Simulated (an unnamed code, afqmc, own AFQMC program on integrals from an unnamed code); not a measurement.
# How long does full CI take for BSiH?

BSiH has 3 atoms, and is taken here as neutral and with spin multiplicity 3, which need not be its ground state. A run at the full CI/cc-pVDZ level (37 basis functions) took 68 s in the unnamed code, on one NVIDIA H100 GPU and 2 threads of an AMD EPYC 7R13 (Zen 3).

Neighbour distances: B–Si 2.04 Å, Si–H 1.52 Å. Single points, run with the unnamed code.

| Method | Basis | Energy (hartree) | Correlation energy (hartree) | Wall time | Hardware | Notes |
| --- | --- | --- | --- | --- | --- | --- |
| PBE | cc-pVDZ (37 functions) | −314.53183 | – | 1.5 s | 1 thread, AMD EPYC 7R13 (Zen 3) | unrestricted |
| r²SCAN | cc-pVDZ (37 functions) | −314.67489 | – | 5.5 s | 1 thread, AMD EPYC 7R13 (Zen 3) | unrestricted |
| HF | cc-pVDZ (37 functions) | −313.99974 | – | 0.70 s | 1 thread, AMD EPYC 7R13 (Zen 3) | unrestricted |
| B3LYP | cc-pVDZ (37 functions) | −314.74032 | – | 0.91 s | 1 thread, AMD EPYC 7R13 (Zen 3) | unrestricted |
| PBE0 | cc-pVDZ (37 functions) | −314.55914 | – | 0.96 s | 1 thread, AMD EPYC 7R13 (Zen 3) | unrestricted |
| ωB97M-V | cc-pVDZ (37 functions) | −314.67860 | – | 3.0 s | 1 thread, AMD EPYC 7R13 (Zen 3) | unrestricted |
| B2PLYP | cc-pVDZ (37 functions) | −314.55768 | – | 1.6 s | 1 thread, AMD EPYC 7R13 (Zen 3) | 6 frozen orbitals; unrestricted |
| RPA@PBE | cc-pVDZ (37 functions) | −314.27199 | −0.29776 | 2.8 s | 1 thread, AMD EPYC 7R13 (Zen 3) | 6 frozen orbitals; unrestricted |
| CCSD(T) | 6-31G (24 functions) | −314.05982 | −0.10923 | 2.0 s | 1 thread, Arm Neoverse V2 | 6 frozen orbitals; unrestricted; also forces |
| CCSDT(Q) | cc-pVDZ (37 functions) | −314.17748 | −0.18909 | 8.0 s | 1 thread, AMD EPYC 7R13 (Zen 3) | 6 frozen orbitals; restricted open-shell |
| CCSDTQ | cc-pVDZ (37 functions) | −314.17755 | −0.18916 | 23 s | 1 × NVIDIA H100 + 2 threads, AMD EPYC 7R13 (Zen 3) | 6 frozen orbitals; restricted open-shell |
| full CI | cc-pVDZ (37 functions) | −314.17759 | – | 68 s | 1 × NVIDIA H100 + 2 threads, AMD EPYC 7R13 (Zen 3) | 6 frozen orbitals; restricted open-shell |

No ratio to PBE/cc-pVDZ is drawn for the higher levels, because of different hardware or settings or searches for a lower state. ⟨S²⟩ of the unrestricted determinant reaches 2.32, against 2.00 for a pure spin state. The T1 diagnostic reaches 0.098, so coupled cluster is less dependable here than usual.

The geometry is the same as above. Single points, run with afqmc (an in-house AFQMC program). Settings: unrestricted; 8 correlated electrons; integrals made beforehand.

| Method | Basis | Energy (hartree) | Hardware | Notes |
| --- | --- | --- | --- | --- |
| AFQMC/HF | 6-31G (24 functions) | −314.05658 | 1 thread, Arm Neoverse V2 | phaseless, with the HF trial state; statistical error 0.89 millihartree |
| AFQMC/HF | cc-pVTZ (78 functions) | −314.21307 | 1 × NVIDIA H100 + 2 threads, AMD EPYC 7R13 (Zen 3) | phaseless, with the HF trial state; statistical error 0.78 millihartree |

The full CI/cc-pVDZ run was launched with `dft run in.yaml --threads 2 --pin off --events-out ev --progress --plain --max-ram 49920MiB --backend cuda --devices 0, --max-vram 37GiB`.

Times are wall-clock times, each measured once on a shared host, where other jobs can slow it. Other jobs may have used the GPU too. The unnamed code was a development build of December 2026, and later builds may differ in speed. Unless noted, its times include a search for a lower state from other starts. The results hold for the settings shown, and need not be converged.
